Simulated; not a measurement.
# MgCdSe2 at 4 levels of theory: results, times and hardware

The system is a crystal of composition MgCdSe2. A run at the HSE06 level (8 atoms, 4×4×2 k mesh) finished in 3.0 min, on 4 threads of an Arm Neoverse V1. Every run below took under five minutes.

Cell: 8 atoms, space group Pmmn, edges of 3.954, 5.576 and 7.919 Å, angles of 90°, 21.82 Å³ per atom. Single points with forces, stress and bands on a path, computed with an electronic-structure code. Settings: no spin polarisation. Each one ran with 4 threads of an Arm Neoverse V1.
- PBE (plane waves to 420 eV with PAW; 6×6×4 mesh): 19 s; gap 0.49 eV, pressure 1.5 GPa, largest force 0.038 eV/Å
- r²SCAN (plane waves to 500 eV with PAW; 6×6×4 mesh): 25 s; gap 1.02 eV, pressure 0.0 GPa, largest force 0.001 eV/Å
- HSE06 (plane waves to 420 eV with PAW; 4×4×2 mesh; also fields on a grid): 3.0 min; gap 1.30 eV, pressure 0.0 GPa, largest force 0.014 eV/Å
- PBE0 (plane waves to 420 eV with PAW; 4×4×2 mesh): 3.0 min; gap 1.97 eV, pressure −0.1 GPa, largest force 0.014 eV/Å

No ratio to PBE is drawn for r²SCAN, HSE06 or PBE0, since the runs differ in settings.

Starting cell: 8 atoms, space group Pmmn, edges of 3.986, 5.617 and 7.981 Å, angles of 90°, 22.34 Å³ per atom. Relaxation of cell and atoms, computed with an electronic-structure code. Settings: plane waves to 500 eV with PAW; a 6×4×4 k mesh; no spin polarisation. r²SCAN took 78 s on 4 threads of an Arm Neoverse V1. Result: relaxed volume 21.82 Å³/atom, gap 1.02 eV.

The HSE06 run was launched with `dft run input.yaml --threads 4 --pin off --max-ram 5529MiB --backend cpu --events-out ev --progress --plain --runs-dir out`.

Each time is the wall time of a single run on a shared host, where other jobs can slow it. The program was a development build of December 2026, and later builds may differ in speed. Gaps are read on the k mesh, which can miss the band edges. Results belong to these settings; their convergence is not shown here.
